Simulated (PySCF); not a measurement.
# How long does B3LYP take for C5H10OSi?

C5H10OSi (SMILES O=C1CCCC1[SiH3]) has 17 atoms, and is taken here as neutral and with spin multiplicity 1. A run at the B3LYP/def2-TZVP level (283 basis functions) took 36 s in PySCF, on 1 thread of an Intel Xeon at 2.7 GHz. Every run below took under a minute.

Neighbour distances include: Si–C 1.90 Å, C–O 1.20 Å, C–C 1.52 to 1.54 Å, Si–H 1.49 to 1.50 Å. NMR calculation with field gradients, run with PySCF 2.14.0 (with in-house routines). Settings: pcSseg-1 (176 functions); density fitting; continuum solvent, chloroform. PBE0 took 36 s on 1 thread of an Intel Xeon at 2.7 GHz. Result: mean C shielding 113.1 ppm, mean H shielding 28.65 ppm, HOMO–LUMO gap 6.57 eV.

The geometry is the same as above. Single point, run with PySCF 2.14.0 (with in-house routines). Settings: def2-TZVP (283 functions); density fitting; continuum solvent, chloroform. B3LYP took 36 s on 1 thread of an Intel Xeon at 2.7 GHz. Result: energy −561.40797 hartree, HOMO–LUMO gap 6.05 eV, dipole 3.90 D.

Times are wall-clock times, each measured once on a host shared with other jobs, which makes it rough. The results hold for the settings shown, and need not be converged.
